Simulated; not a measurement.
# Timings for SnSiNH7F: r²SCAN, CCSD(T) and more

SnSiNH7F (SMILES [NH3+][SnH2][SiH2]F) has 11 atoms, and is taken here with a charge of +1 and with spin multiplicity 1. A run at the CCSD(T)/def2-SVP level (107 basis functions) took 16 s, on 2 threads of an Arm Neoverse V1. Every run below took under a minute.

Neighbour distances include: Sn–Si 2.59 Å, Sn–N 2.26 Å, Si–F 1.64 Å, Sn–H 1.70 Å. Single points, run with an electronic-structure code. Settings: core potential. Hardware for each run: 2 threads of an Arm Neoverse V1.

| Method | Basis | Energy (hartree) | Correlation energy (hartree) | Wall time | Notes |
| --- | --- | --- | --- | --- | --- |
| MP2 | def2-TZVPP (252 functions) | −661.09826 | −0.91797 | 8.1 s | 11 frozen orbitals |
| CCSD(T) | def2-SVP (107 functions) | −660.50456 | −0.63635 | 16 s | 11 frozen orbitals |

No ratio is drawn from the two times, since the runs differ in settings.

Another geometry was used too. Neighbour distances include: Sn–Si 2.67 Å, Sn–N 2.35 Å, Si–F 1.59 Å, Sn–H 1.72 Å. Single point, computed with an electronic-structure code. Settings: def2-SVP (107 functions); no search from other starts; core potential. r²SCAN-D4 took 2.4 s on 2 threads of an Arm Neoverse V1. Result: energy −662.16292 hartree.

The CCSD(T)/def2-SVP run was launched with `dft run input.yaml --threads 2 --pin off --max-ram 4350MiB --events-out events.jsonl --progress --plain --runs-dir runs`.

Each time is the wall time of a single run on a shared host, where other jobs can slow it. The times of the program are those of a development build of December 2026. Unless noted, its times include a search for a lower state from other starts. The results hold for the settings shown, and need not be converged.
